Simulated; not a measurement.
# GaSi11O24 at 3 levels of theory: results, times and hardware

The system is a supercell of composition GaSi11O24 with a charge of −1 per cell. A run at the HSE06 level (36 atoms, 1×1×1 shifted k mesh) needed 19 s, on 8 threads of an Arm Neoverse V2, building on an earlier run. Every run below took under a minute.

Cell: 36 atoms, edges of 7.454, 7.454 and 10.042 Å, angles of 70.3°, 70.3° and 71.4°, 13.36 Å³ per atom. Single points with forces, run with an electronic-structure code. Settings: a 1×1×1 shifted k mesh; no spin polarisation. Each one ran with 8 threads of an Arm Neoverse V2.
- PBE (plane waves to 550 eV with PAW (an earlier set)): 3.2 s; gap 5.53 eV, largest force 0.015 eV/Å
- r²SCAN (plane waves to 500 eV with PAW (an earlier set)): 4.1 s; gap 6.17 eV, largest force 0.369 eV/Å
- HSE06 (plane waves to 420 eV with PAW (an earlier set); started from an earlier run; also populations and analysis of states): 19 s; gap 7.37 eV, largest force 0.501 eV/Å

No ratio to PBE is drawn for r²SCAN or HSE06, since the runs differ in settings.

The HSE06 run was launched with `dft run input.yaml --threads 8 --pin off --max-ram 18841MiB --backend cpu --events-out ev --progress --plain --runs-dir out`.

Each time is the wall time of a single run on a host shared with other jobs, which makes it rough. The times of the program are those of a development build of December 2026. Gaps lie between the cell's highest filled and lowest empty level on the k mesh. The 1×1×1 mesh is coarse, and a denser one would cost more. Results belong to these settings; their convergence is not shown here.
